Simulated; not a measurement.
# What PBE and RPA@PBE cost for PdSe2

PdSe2 has 3 atoms, and is taken here as neutral and with spin multiplicity 3, which need not be its ground state. A run at the RPA@PBE/def2-TZVP level (136 basis functions) needed 4.7 s, on 4 threads of an Arm Neoverse V1, building on an earlier run.

Neighbour distances: Pd–Se 2.39 Å, Se–Se 2.31 Å. Single points, computed with an electronic-structure code. Settings: def2-TZVP (136 functions); unrestricted; no search from other starts; core potential; started from an earlier run. Each run used 4 threads of an Arm Neoverse V1.

| Method | Energy (hartree) | Correlation energy (hartree) | Wall time | Notes |
| --- | --- | --- | --- | --- |
| PBE-D4 | −4930.37844 | – | 2.8 s |  |
| revPBE-D4 | −4930.74426 | – | 2.8 s |  |
| B97M-V | −4930.16737 | – | 12 s |  |
| r²SCAN-D4 | −4931.08773 | – | 7.0 s |  |
| CAM-B3LYP-D4 | −4931.25924 | – | 5.5 s |  |
| HSE06-D4 | −4930.49304 | – | 4.5 s |  |
| PBE0-D4 | −4930.48702 | – | 4.8 s |  |
| B2PLYP | −4930.15647 | – | 7.0 s | 18 frozen orbitals |
| MP2 | −4927.76633 | −0.99793 | 4.2 s | 18 frozen orbitals |
| RPA@PBE | −4928.11745 | −1.42961 | 4.7 s | 18 frozen orbitals |

No ratio to PBE-D4 is drawn for the higher levels, because of a start from an earlier run.

The RPA@PBE run was launched with `dft run in.yaml --threads 4 --pin off --events-out ev --progress --plain --max-ram 3916MiB`.

Times are wall-clock times, each measured once on a shared host, where other jobs can slow it. The program was a development build of December 2026, and later builds may differ in speed. The results hold for the settings shown, and need not be converged.
